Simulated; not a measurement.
# What PBE and MP2 cost for In13As13H30

In13As13H30 has 56 atoms, and is taken here as neutral and with spin multiplicity 1. A run at the MP2/def2-SVP level (904 basis functions) finished in 29 s, on one NVIDIA H100 GPU and 11 threads of an AMD EPYC 7R13 (Zen 3), building on an earlier run.

Neighbour distances: In–As 2.60 to 2.72 Å, In–H 1.72 to 1.73 Å, As–H 1.51 to 1.52 Å. Single points, computed with an electronic-structure code. Settings: no search from other starts; core potential; started from an earlier run. Hardware for each run: one NVIDIA H100 GPU and 11 threads of an AMD EPYC 7R13 (Zen 3).
- PBE-D4 (def2-TZVP, 1454 functions; density fitting): 16 s; energy −31552.65345 hartree, HOMO–LUMO gap 2.98 eV
- r²SCAN-D4 (def2-SVP, 904 functions; density fitting): 16 s; energy −31554.16681 hartree, HOMO–LUMO gap 3.39 eV
- B3LYP-D4 (def2-SVP, 904 functions; density fitting; also forces): 28 s; energy −31554.81137 hartree, HOMO–LUMO gap 4.17 eV, dipole 8.01 D
- PBE0-D4 (def2-TZVP, 1454 functions; density fitting): 25 s; energy −31553.54141 hartree, HOMO–LUMO gap 4.57 eV
- MP2 (def2-SVP, 904 functions; 169 frozen orbitals): 29 s; energy −31523.13094 hartree, correlation energy −4.38002 hartree

No ratio to PBE-D4/def2-TZVP is drawn for the higher levels, because of different settings or a start from an earlier run.

The MP2/def2-SVP run was launched with `dft run in.yaml --threads 11 --pin off --events-out ev --progress --plain --max-ram 174080MiB --backend cuda --devices 0, --max-vram 75GiB`.

Times are wall-clock times, each measured once on a shared host, where other jobs can slow it. The times of the program are those of a development build of December 2026. The results hold for the settings shown, and need not be converged.
